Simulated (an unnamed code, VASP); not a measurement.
# The cost of calculations on VTl3S4

The system is a crystal of composition VTl3S4. A run at the r²SCAN level (8 atoms, 6×6×6 k mesh) took 8.3 min in VASP, with 1 MPI rank on an Intel Xeon Platinum 8559C (Emerald Rapids).

Starting cell: 8 atoms, space group I-43m, edges of 6.570 Å, angles of 109.5°, 27.28 Å³ per atom. Relaxation of cell and atoms, run with the unnamed code. Settings: plane waves to 420 eV with PAW; a 6×6×6 k mesh; no spin polarisation; PBE. Result: relaxed volume 28.27 Å³/atom, gap 1.97 eV.

The cell is the same as at the start above. Single point with forces and stress, computed with VASP 6.6.1. Settings: plane waves to 550 eV with PAW (S, Tl_d, V_sv); a 6×6×6 k mesh; no spin polarisation. r²SCAN took 8.3 min with 1 MPI rank on an Intel Xeon Platinum 8559C (Emerald Rapids). Result: gap 2.19 eV, pressure 0.0 GPa, largest force 0.023 eV/Å.

The time of r²SCAN includes a first step with PBE, which took 2.6 min.

Each step of the r²SCAN run was launched with `mpirun -np 1 vasp_std > vasp.out`.

Times are wall-clock times, each measured once on a shared host, where other jobs can slow it. Gaps are read on the k mesh, which can miss the band edges. Results belong to these settings; their convergence is not shown here.
